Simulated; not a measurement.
# Cu31AlI32 at 2 levels of theory: results, times and hardware

The system is a supercell of composition Cu31AlI32 with a charge of +2 per cell. A run at the HSE06 level (64 atoms, 1×1×1 shifted k mesh) took 66 s, on one NVIDIA GB200 GPU and 8 threads of an Arm Neoverse V2. Every run below took under five minutes.

Cell: 64 atoms, edges of 11.882 Å, angles of 90°, 26.21 Å³ per atom. Single points with forces, populations and analysis of states, computed with an electronic-structure code. Settings: a 1×1×1 shifted k mesh; no spin polarisation; symmetry off. Each one ran with one NVIDIA GB200 GPU and 8 threads of an Arm Neoverse V2.

| Method | Basis | Gap (eV) | Largest force (eV/Å) | Wall time |
| --- | --- | --- | --- | --- |
| r²SCAN | PAW, 500 eV | 1.23 | 0.230 | 6.8 s |
| HSE06 | PAW, 420 eV | 1.99 | 0.486 | 66 s |

No cost ratio is given, since the runs differ in settings.

The HSE06 run was launched with `dft run in.yaml --threads 8 --pin off --max-ram 118750MiB --runs-dir r --events-out ev --progress --plain --backend cuda --devices 0, --max-vram 170GiB`.

Times are wall-clock times, each measured once on a host shared with other jobs, which makes it rough. Other jobs may have used the GPU too. The times of the program are those of a development build of December 2026. Gaps lie between the cell's highest filled and lowest empty level on the k mesh. The results hold for the settings shown, and need not be converged.
